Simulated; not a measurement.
How long does CCSD(T) take for B3Si4?

B3Si4 has 7 atoms, and is taken here with a charge of −1 and with spin multiplicity 1. A run at the CCSD(T)/def2-TZVPD level (283 basis functions) finished in 12 min, on 4 threads of an Arm Neoverse V2, building on an earlier run.

Neighbour distances: Si–Si 2.24 to 2.40 Å, B–Si 1.96 Å, B–B 1.55 to 1.75 Å. Single points, run with an electronic-structure code. Settings: def2-TZVPD (283 functions); no search from other starts; started from an earlier run. Each one ran with 4 threads of an Arm Neoverse V2.

Method     Energy (hartree)  Correlation energy (hartree)  HOMO–LUMO gap (eV)  Wall time  Notes
PBE-D4     −1231.80462       –                             1.45                6.0 s      also forces
revPBE-D4  −1232.27242       –                             1.46                5.5 s
r²SCAN-D4  −1232.32158       –                             1.62                11 s
B3LYP-D4   −1232.55143       –                             2.56                7.5 s
PBE0-D4    −1231.89174       –                             2.82                8.0 s
CCSD(T)    −1230.46278       −0.85393                      –                   12 min     23 frozen orbitals

No ratio to PBE-D4 is drawn for the higher levels, since the runs differ in settings.

The CCSD(T) run was launched with:
    dft run in.yaml --threads 4 --pin off --events-out ev --progress --plain --max-ram 4787MiB

Each time is the wall time of a single run on a shared host, where other jobs can slow it. The times of the program are those of a development build of December 2026. The results hold for the settings shown, and need not be converged.
